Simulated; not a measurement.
# The cost of calculations on C5H7BrS

C5H7BrS (SMILES C=CC(Br)C(C)=S) has 14 atoms, and is taken here as neutral and with spin multiplicity 1. A run at the CCSD(T)/def2-SVP level (155 basis functions) needed 53 s, on 4 threads of an Arm Neoverse V1. Every run below took under a minute.

Neighbour distances: C–Br 2.02 Å, C–S 1.64 Å, C–C 1.35 to 1.52 Å, C–H 1.10 to 1.11 Å. Single points, run with an electronic-structure code. Each run used 4 threads of an Arm Neoverse V1.
- MP2 (def2-TZVPP, 343 functions; 19 frozen orbitals): 14 s; energy −3164.67175 hartree, correlation energy −1.27544 hartree
- CCSD(T) (def2-SVP, 155 functions; 19 frozen orbitals): 53 s; energy −3163.87347 hartree, correlation energy −1.14333 hartree

No ratio is drawn from the two times, since the runs differ in settings.

Another geometry was used too. Neighbour distances: C–Br 1.99 Å, C–S 1.62 Å, C–C 1.32 to 1.50 Å, C–H 1.08 to 1.09 Å. Single point, run with an electronic-structure code. Settings: def2-SVP (155 functions); no search from other starts. r²SCAN-D4 took 2.6 s on 4 threads of an Arm Neoverse V1. Result: energy −3166.32027 hartree.

The CCSD(T)/def2-SVP run was launched with `dft run input.yaml --threads 4 --pin off --max-ram 7830MiB --events-out events.jsonl --progress --plain --runs-dir runs`.

Times are wall-clock times, each measured once on a host shared with other jobs, which makes it rough. The program was a development build of December 2026, and later builds may differ in speed. Unless noted, its times include a search for a lower state from other starts. The results hold for the settings shown, and need not be converged.
